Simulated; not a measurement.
# What PBE and HSE06 cost for FeSi32

The system is a supercell of composition FeSi32. A run at the HSE06 level (33 atoms, 1×1×1 shifted k mesh) finished in 41 s, on one NVIDIA H100 GPU and 2 threads of an AMD EPYC 7R13 (Zen 3), building on an earlier run. Every run below took under a minute.

Cell: 33 atoms, edges of 9.474 Å, angles of 109.5°, 19.84 Å³ per atom. Single points with forces, run with an electronic-structure code. Settings: a 1×1×1 shifted k mesh; spin-polarised; total moment held. Each run used one NVIDIA H100 GPU and 2 threads of an AMD EPYC 7R13 (Zen 3).

| Method | Basis | Gap (eV) | Largest force (eV/Å) | Net moment (μB) | Wall time | Notes |
| --- | --- | --- | --- | --- | --- | --- |
| LDA | PAW (an earlier set), 420 eV | 0.64 | 0.210 | 2.00 | 2.4 s |  |
| PBE | PAW (an earlier set), 550 eV | 0.86 | 0.033 | 2.00 | 2.9 s |  |
| r²SCAN | PAW (an earlier set), 500 eV | 1.06 | 0.131 | 2.00 | 3.3 s |  |
| HSE06 | PAW (an earlier set), 420 eV | – | 0.160 | – | 41 s | started from an earlier run; also populations, field gradients and analysis of states |

No ratio to PBE is drawn for r²SCAN or HSE06, since the runs differ in settings. At one k point in this cell, the results of HSE06 may be off.

Times are wall-clock times, each measured once on a shared host, where other jobs can slow it. Other jobs may have used the GPU too. The program was a development build of December 2026, and later builds may differ in speed. With spin, its times can include a search for a lower state. Gaps lie between the cell's highest filled and lowest empty level on the k mesh. The 1×1×1 mesh is coarse, and a denser one would cost more. Some runs may not have reached the lowest state. The results hold for the settings shown, and need not be converged.
